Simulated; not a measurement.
# How long does CCSD(T) take for C2H6ClNOSi?

C2H6ClNOSi (SMILES CNC(=O)[SiH2]Cl) has 12 atoms, and is taken here as neutral and with spin multiplicity 1. A run at the CCSD(T)/def2-TZVPP level (292 basis functions) finished in 6.0 s, on one NVIDIA H100 GPU and 2 threads of an AMD EPYC 7R13 (Zen 3).

Neighbour distances include: Si–Cl 2.07 Å, Si–C 1.90 Å, C–O 1.22 Å, C–N 1.35 to 1.44 Å. Single points, run with an electronic-structure code. Each run used one NVIDIA H100 GPU and 2 threads of an AMD EPYC 7R13 (Zen 3).

| Method | Basis | Energy (hartree) | Correlation energy (hartree) | HOMO–LUMO gap (eV) | Dipole (D) | Wall time | Notes |
| --- | --- | --- | --- | --- | --- | --- | --- |
| PBE-D4 | def2-TZVPP (292 functions) | −959.08714 | – | 4.41 | 2.58 | 2.4 s | also forces |
| r²SCAN-D4 | def2-TZVPP (292 functions) | −959.49481 | – | 4.85 | 2.60 | 3.0 s | also forces |
| B3LYP-D4 | def2-TZVPP (292 functions) | −959.71798 | – | 6.39 | 2.57 | 2.8 s | also forces |
| PBE0-D4 | def2-TZVPP (292 functions) | −959.15843 | – | 6.85 | – | 2.6 s |  |
| ωB97X-V | def2-TZVPP (292 functions) | −959.48201 | – | 11.49 | – | 3.2 s |  |
| B2PLYP | def2-TZVPP (292 functions) | −959.24845 | – | – | – | 4.3 s | 14 frozen orbitals |
| MP2 | def2-QZVPP (548 functions) | −958.33661 | −1.16222 | – | – | 4.1 s | 14 frozen orbitals |
| CCSD(T) | def2-TZVPP (292 functions) | −958.31675 | −1.17375 | – | – | 6.0 s | 14 frozen orbitals |

No ratio to PBE-D4/def2-TZVPP is drawn for the higher levels, because of different settings or a GPU on a shared host.

The CCSD(T)/def2-TZVPP run was launched with `dft run in.yaml --threads 2 --pin off --events-out ev --progress --plain --max-ram 22528MiB --backend cuda --devices 0, --max-vram 18GiB`.

Each time is the wall time of a single run on a shared host, where other jobs can slow it. Other jobs may have used the GPU too. The times of the program are those of a development build of December 2026. Unless noted, its times include a search for a lower state from other starts. Results belong to these settings; their convergence is not shown here.
